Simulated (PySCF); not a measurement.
# C7H7NO at 2 levels of theory: results, times and hardware

C7H7NO (SMILES C=Nc1ccc(O)cc1) has 16 atoms, and is taken here as neutral and with spin multiplicity 1. An NMR calculation at the PBE0/pcSseg-1 level (188 basis functions) took 41 s in PySCF, on 1 thread of an Arm Neoverse N1.

Neighbour distances include: C–O 1.36 Å, C–N 1.26 to 1.39 Å, C–C 1.38 to 1.40 Å, O–H 0.96 Å. NMR calculations with field gradients, run with PySCF 2.14.0 (with in-house routines). Settings: density fitting. Hardware for each run: 1 thread of an Arm Neoverse N1.

| Method | Basis | Mean C shielding (ppm) | Mean H shielding (ppm) | HOMO–LUMO gap (eV) | Wall time | Notes |
| --- | --- | --- | --- | --- | --- | --- |
| PBE0 | pcSseg-1 (188 functions) | 50.1 | 24.92 | 5.18 | 41 s |  |
| WP04 | STO-3G (52 functions) | 123.3 | 26.18 | 4.52 | 8.9 s | continuum solvent, chloroform; also a triplet excitation |

No ratio is drawn from the two times, since the runs differ in settings.

Each time is the wall time of a single run on a host shared with other jobs, which makes it rough. Results belong to these settings; their convergence is not shown here.
